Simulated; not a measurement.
# How long does r²SCAN take for MoIr?

The system is a crystal of composition MoIr. A run at the r²SCAN level (2 atoms, 20×20×14 k mesh) finished in 99 s, on 1 thread of an Arm Neoverse V2. Every run below took under five minutes.

Cell: 2 atoms, space group P4/mmm, edges of 2.766, 2.766 and 3.916 Å, angles of 90°, 14.98 Å³ per atom. Single points with forces, stress, bands on a path, DOS, Bader charges, populations and fields on a grid, run with an electronic-structure code. Settings: a 20×20×14 k mesh; no spin polarisation. Each run used 1 thread of an Arm Neoverse V2.
- PBE (plane waves to 420 eV with PAW): 46 s; no gap, pressure 0.0 GPa
- r²SCAN (plane waves to 500 eV with PAW): 99 s; no gap, pressure −5.0 GPa

No ratio is drawn from the two times, since the runs differ in settings.

Starting cell: 2 atoms, space group P4/mmm, edges of 3.007, 3.007 and 3.355 Å, angles of 90°, 15.17 Å³ per atom. Relaxation of cell and atoms, computed with an electronic-structure code. Further output: DOS, Bader charges, populations and fields on a grid. Settings: plane waves to 500 eV with fully relativistic PAW; a 6×6×6 k mesh; noncollinear spin; started from an earlier run. r²SCAN+SOC took 1.7 min on 2 threads of an Arm Neoverse V2. Result: relaxed volume 14.71 Å³/atom, no gap.

The r²SCAN run was launched with `dft run input.yaml --threads 1 --pin off --max-ram 2560MiB --backend cpu --events-out ev --progress --plain --runs-dir out`.

Times are wall-clock times, each measured once on a shared host, where other jobs can slow it. The program was a development build of December 2026, and later builds may differ in speed. The results hold for the settings shown, and need not be converged.
